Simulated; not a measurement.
# CH3Cl3SSn at 2 levels of theory: results, times and hardware

CH3Cl3SSn has 9 atoms, and is taken here with a charge of +1 and with spin multiplicity 2. A run at the MP2/ANO-RCC-VTZP level (276 basis functions) took 3.3 min, on 4 threads of an Arm Neoverse V2.

Neighbour distances: Sn–Cl 2.30 to 2.31 Å, Sn–S 2.36 Å, C–S 1.82 Å, C–H 1.09 Å. Single point, computed with an electronic-structure code. Settings: ANO-RCC-VTZP (276 functions); restricted open-shell. MP2 (39 frozen orbitals) took 3.3 min on 4 threads of an Arm Neoverse V2. Result: energy −7996.04631 hartree, correlation energy −1.39718 hartree.

Another geometry was used too. Neighbour distances: Sn–Cl 2.20 to 2.22 Å, Sn–S 2.26 Å, C–S 1.75 Å, C–H 1.05 Å. The geometry need not be a minimum. Single point with forces, computed with an electronic-structure code. Settings: def2-TZVP (247 functions); unrestricted; core potential. B97 took 51 s on 4 threads of an Arm Neoverse V2. Result: energy −2032.64184 hartree.

The MP2/ANO-RCC-VTZP run was launched with `dft run in.yaml --threads 4 --pin off --events-out ev --progress --plain --max-ram 11315MiB`.

Each time is the wall time of a single run on a shared host, where other jobs can slow it. The program was a development build of December 2026, and later builds may differ in speed. Unless noted, its times include a search for a lower state from other starts. The results hold for the settings shown, and need not be converged.
